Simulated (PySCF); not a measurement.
C5H4FS at 2 levels of theory: results, times and hardware

C5H4FS (SMILES Fc1cc[s+]cc1) has 11 atoms, and is taken here with a charge of +1 and with spin multiplicity 1. An NMR calculation at the PBE0/def2-SVP level (122 basis functions) needed 7.4 s in PySCF, on 1 thread of an AMD EPYC 7B13 (Zen 3).

Neighbour distances: C–S 1.70 Å, C–F 1.31 Å, C–C 1.37 to 1.40 Å, C–H 1.08 Å. NMR calculation, run with PySCF 2.14.0 (with in-house routines). Settings: def2-SVP (122 functions); density fitting; continuum solvent, dimethylsulfoxide. PBE0 took 7.4 s on 1 thread of an AMD EPYC 7B13 (Zen 3). Result: mean C shielding 42.8 ppm, mean H shielding 22.34 ppm, HOMO–LUMO gap 5.91 eV.

Another geometry was used too. Neighbour distances: C–S 1.69 Å, C–F 1.30 Å, C–C 1.37 to 1.40 Å, C–H 1.09 to 1.10 Å. TDDFT calculation with polarisability, run with PySCF 2.14.0 (with in-house routines). Settings: def2-SVPD (182 functions); density fitting; continuum solvent, water. ωB97X-D (6 singlets) took 25 s on 1 thread of an Arm Neoverse V1. Result: lowest singlet excitation 5.09 eV, HOMO–LUMO gap 9.36 eV.

Each time is the wall time of a single run on a host shared with other jobs, which makes it rough. Results belong to these settings; their convergence is not shown here.
